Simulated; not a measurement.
# C2H8AlN: results and run times by method

C2H8AlN has 12 atoms, and is taken here with a charge of +1 and with spin multiplicity 2. A run at the PBE0-D4/def2-TZVP level (178 basis functions) finished in 3.2 s, on 4 threads of an Arm Neoverse V2, building on an earlier run.

Neighbour distances: Al–N 1.79 Å, Al–C 1.97 Å, N–H 1.02 Å, C–H 1.11 Å. Single points, computed with an electronic-structure code. Settings: def2-TZVP (178 functions); unrestricted; no search from other starts; started from an earlier run. Hardware for each run: 4 threads of an Arm Neoverse V2.
- PBE-D4: 2.3 s; energy −377.67536 hartree
- r²SCAN-D4: 5.5 s; energy −377.88146 hartree
- PBE0-D4: 3.2 s; energy −377.70475 hartree

No ratio to PBE-D4 is drawn for r²SCAN-D4 or PBE0-D4, because of a start from an earlier run.

The PBE0-D4 run was launched with `dft run in.yaml --threads 4 --pin off --events-out ev --progress --plain --max-ram 3916MiB`.

Times are wall-clock times, each measured once on a shared host, where other jobs can slow it. The program was a development build of December 2026, and later builds may differ in speed. Results belong to these settings; their convergence is not shown here.
